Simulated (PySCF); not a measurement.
# CH9OPSi2 at 6 levels of theory: results, times and hardware

CH9OPSi2 (SMILES CO[SiH]([SiH3])P) has 14 atoms, and is taken here as neutral and with spin multiplicity 1. A run at the CCSD/def2-SVP level (127 basis functions) took 1.7 min in PySCF, on 1 thread of an Intel Xeon at 2.5 GHz (Skylake/Cascade Lake). Every run below took under ten minutes.

Neighbour distances include: Si–P 2.24 Å, Si–Si 2.33 Å, Si–O 1.63 Å, C–O 1.39 Å. Single points, run with PySCF 2.14.0. Each run used 1 thread of an Intel Xeon at 2.5 GHz (Skylake/Cascade Lake).

| Method | Basis | Energy (hartree) | Correlation energy (hartree) | HOMO–LUMO gap (eV) | Dipole (D) | Wall time | Notes |
| --- | --- | --- | --- | --- | --- | --- | --- |
| PBE | 6-311+G** (188 functions) | −1038.54226 | – | 4.91 | 1.33 | 4.4 min | also forces |
| HF | pcseg-1 (127 functions) | −1036.48872 | – | 12.38 | 2.00 | 76 s | also forces |
| B3LYP | 6-31G* (100 functions) | −1039.09264 | – | 6.56 | 1.49 | 2.0 min | also forces |
| PBE0 | def2-SVP (127 functions) | −1038.20778 | – | 6.97 | 1.40 | 2.2 min | also forces |
| MP2 | 6-311+G** (188 functions) | −1037.32294 | −0.67942 | – | – | 5.9 min | 17 frozen orbitals; also forces |
| CCSD | def2-SVP (127 functions) | −1036.93756 | −0.72529 | – | – | 1.7 min | 17 frozen orbitals |

On like hardware and at like settings, MP2/6-311+G** took about 1.3 times as long as PBE/6-311+G**. No ratio to PBE/6-311+G** is drawn for B3LYP/6-31G*, PBE0/def2-SVP or CCSD/def2-SVP, since the runs differ in settings.

The CCSD/def2-SVP run was launched with `OMP_NUM_THREADS=1 python calc.py`.

Each time is the wall time of a single run on a host shared with other jobs, which makes it rough. Results belong to these settings; their convergence is not shown here.
